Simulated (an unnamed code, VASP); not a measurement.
# The cost of calculations on Ag3BiSb2

The system is a crystal of composition Ag3BiSb2. A relaxation of cell and atoms at the r²SCAN+rVV10 level (6 atoms, 6×6×2 k mesh) took 2.1 min in the unnamed code, on 2 threads of an Arm Neoverse V2.

Starting cell: 6 atoms, space group P4/mmm, edges of 3.563, 3.563 and 10.534 Å, angles of 90°, 22.28 Å³ per atom. Relaxation of cell and atoms, run with the unnamed code. Further output: fields on a grid. Settings: plane waves to 500 eV with PAW; a 6×6×2 k mesh; no spin polarisation. r²SCAN+rVV10 took 2.1 min on 2 threads of an Arm Neoverse V2. Result: relaxed volume 22.82 Å³/atom, no gap.

The cell is the same as at the start above. Single point with forces and stress, run with VASP 6.6.1. Settings: plane waves to 520 eV with PAW (Ag, Bi_d, Sb); a 6×6×2 k mesh; no spin polarisation; PBEsol. Result: no gap, pressure 0.0 GPa, largest force 0.011 eV/Å.

The r²SCAN+rVV10 run was launched with `dft run input.yaml --threads 2 --pin off --max-ram 2211MiB --backend cpu --events-out ev --progress --plain --runs-dir out`.

Each time is the wall time of a single run on a shared host, where other jobs can slow it. The times of the unnamed code are those of a development build of December 2026. The results hold for the settings shown, and need not be converged.
